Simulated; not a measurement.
# How long does r²SCAN take for C3H8ClSi?

C3H8ClSi (SMILES [CH2]C(C)[SiH2]Cl) has 13 atoms, and is taken here as neutral and with spin multiplicity 2. A run at the r²SCAN-D4/def2-SVP level (118 basis functions) needed 4.2 s, on 2 threads of an Arm Neoverse V2. Every run below took under ten seconds.

Neighbour distances include: Si–Cl 2.03 Å, Si–C 1.94 Å, C–C 1.46 to 1.53 Å, Si–H 1.46 Å. Single points, run with an electronic-structure code. Settings: unrestricted. Each one ran with 2 threads of an Arm Neoverse V2.
- r²SCAN-D4 (def2-SVP, 118 functions; no search from other starts): 4.2 s; energy −868.36572 hartree
- HF (STO-3G, 41 functions): 0.24 s; energy −857.07699 hartree

No cost ratio is given, since the runs differ in settings.

The r²SCAN-D4/def2-SVP run was launched with `dft run input.yaml --threads 2 --pin off --max-ram 4350MiB --events-out events.jsonl --progress --plain --runs-dir runs`.

Times are wall-clock times, each measured once on a host shared with other jobs, which makes it rough. The program was a development build of December 2026, and later builds may differ in speed. Unless noted, its times include a search for a lower state from other starts. The results hold for the settings shown, and need not be converged.
